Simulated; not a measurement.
# Si128C127 at 3 levels of theory: results, times and hardware

The system is a supercell of composition Si128C127. A run at the HSE06 level (255 atoms, 1×1×1 shifted k mesh) took 2.6 min, on one NVIDIA GB300 GPU and 32 threads of an Arm Neoverse V2. Every run below took under five minutes.

Cell: 255 atoms, edges of 12.312, 10.663 and 20.152 Å, angles of 90°, 10.37 Å³ per atom. Single points with forces, populations and analysis of states, run with an electronic-structure code. Settings: a 1×1×1 shifted k mesh; no spin polarisation; symmetry off.

| Method | Basis | Gap (eV) | Largest force (eV/Å) | Wall time | Hardware |
| --- | --- | --- | --- | --- | --- |
| PBE | PAW, 420 eV | 1.20 | 0.069 | 20 s | 1 × NVIDIA H100 + 4 threads, AMD EPYC 7R13 (Zen 3) |
| r²SCAN | PAW, 500 eV | 1.41 | 0.205 | 33 s | 1 × NVIDIA H100 + 4 threads, AMD EPYC 7R13 (Zen 3) |
| HSE06 | PAW, 420 eV | 1.88 | 0.272 | 2.6 min | 1 × NVIDIA GB300 + 32 threads, Arm Neoverse V2 |

No ratio to PBE is drawn for r²SCAN or HSE06, since the runs differ in hardware or settings. The gap is 0.68 eV wider with HSE06 than with PBE.

The HSE06 run was launched with `dft run in.yaml --threads 32 --pin off --max-ram 171000MiB --runs-dir r --events-out ev --progress --plain --backend cuda --devices 0,`.

Times are wall-clock times, each measured once on a host shared with other jobs, which makes it rough. Other jobs may have used the GPU too. The program was a development build of December 2026, and later builds may differ in speed. Gaps lie between the cell's highest filled and lowest empty level on the k mesh. Results belong to these settings; their convergence is not shown here.
